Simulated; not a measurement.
# How long does CCSD(T) take for GeH2SeO?

GeH2SeO (SMILES [O]1[GeH2][Se]1) has 5 atoms, and is taken here as neutral and with spin multiplicity 1. A run at the CCSD(T)/def2-TZVPP level (155 basis functions) needed 67 s, on 2 threads of an Arm Neoverse V1. Every run below took under five minutes.

Neighbour distances: Ge–Se 2.28 Å, Se–O 1.91 Å, Ge–O 1.79 Å, Ge–H 1.53 Å. Single points, computed with an electronic-structure code. Settings: def2-TZVPP (155 functions). Each one ran with 2 threads of an Arm Neoverse V1.

| Method | Energy (hartree) | Correlation energy (hartree) | HOMO–LUMO gap (eV) | Wall time | Notes |
| --- | --- | --- | --- | --- | --- |
| PBE-D4 | −4554.24555 | – | – | 2.1 s |  |
| r²SCAN-D4 | −4554.93517 | – | – | 5.0 s |  |
| B3LYP-D4 | −4555.07669 | – | – | 3.9 s |  |
| PBE0-D4 | −4554.36562 | – | 4.40 | 3.8 s |  |
| ωB97M-V | −4554.71437 | – | – | 12 s |  |
| CCSD(T) | −4552.03053 | −0.79867 | – | 67 s | 19 frozen orbitals |

On like hardware and at like settings, r²SCAN-D4 took about 2.4 times as long as PBE-D4, ωB97M-V about 5.7 times and CCSD(T) about 32 times.

The CCSD(T) run was launched with `dft run in.yaml --threads 2 --pin off --events-out ev --progress --plain --max-ram 4352MiB`.

Each time is the wall time of a single run on a host shared with other jobs, which makes it rough. The times of the program are those of a development build of December 2026. Unless noted, its times include a search for a lower state from other starts. Results belong to these settings; their convergence is not shown here.
